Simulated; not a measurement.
# How long does r²SCAN take for AgI2?

The system is a crystal of composition AgI2. A relaxation of cell and atoms at the r²SCAN level (3 atoms, 6×6×4 k mesh) took 99 s, on 1 thread of a virtual AMD Turin (Zen 5). Every run below took under five minutes.

Starting cell: 3 atoms, space group P6/mmm, edges of 4.946, 4.946 and 5.340 Å, angles of 90°, 90° and 120°, 37.71 Å³ per atom. Relaxations of cell and atoms, run with an electronic-structure code. Settings: a 6×6×4 k mesh; no spin polarisation.

| Method | Basis | Relaxed volume (Å³/atom) | Gap (eV) | Wall time | Hardware |
| --- | --- | --- | --- | --- | --- |
| PBE | PAW, 420 eV | 35.97 | none | 43 s | 1 thread, Arm Neoverse V2 |
| r²SCAN | PAW, 500 eV | 35.61 | none | 99 s | 1 thread, virtual AMD Turin (Zen 5) |

No cost ratio is given, since the runs differ in hardware and settings.

The r²SCAN run was launched with `dft run input.yaml --threads 1 --pin off --max-ram 3072MiB --backend cpu --events-out ev --progress --plain --runs-dir out`.

Each time is the wall time of a single run on a host shared with other jobs, which makes it rough. The program was a development build of December 2026, and later builds may differ in speed. The results hold for the settings shown, and need not be converged.
